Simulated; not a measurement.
# Timings for NaHg2: PBE and r²SCAN

The system is a periodic cell of composition NaHg2. A run at the r²SCAN level (3 atoms, 8×8×12 k mesh) needed 55 s, on 1 thread of an Intel Xeon Platinum 8259CL (Cascade Lake).

Cell: 3 atoms, edges of 5.178, 5.178 and 3.358 Å, angles of 90.1°, 90.1° and 60°, 26.00 Å³ per atom. Single points with forces and stress, run with an electronic-structure code. Settings: an 8×8×12 k mesh; no spin polarisation. Each one ran with 1 thread of an Intel Xeon Platinum 8259CL (Cascade Lake).
- PBE (plane waves to 420 eV with PAW; also bands on a path, DOS, Bader charges, populations and fields on a grid): 87 s; no gap, pressure 0.0 GPa
- r²SCAN (plane waves to 500 eV with PAW): 55 s; no gap, pressure −1.5 GPa

No ratio is drawn from the two times, since the runs differ in settings.

The r²SCAN run was launched with `dft run input.yaml --threads 1 --pin off --max-ram 2560MiB --backend cpu --events-out ev --progress --plain --runs-dir out`.

Each time is the wall time of a single run on a host shared with other jobs, which makes it rough. The program was a development build of December 2026, and later builds may differ in speed. Results belong to these settings; their convergence is not shown here.
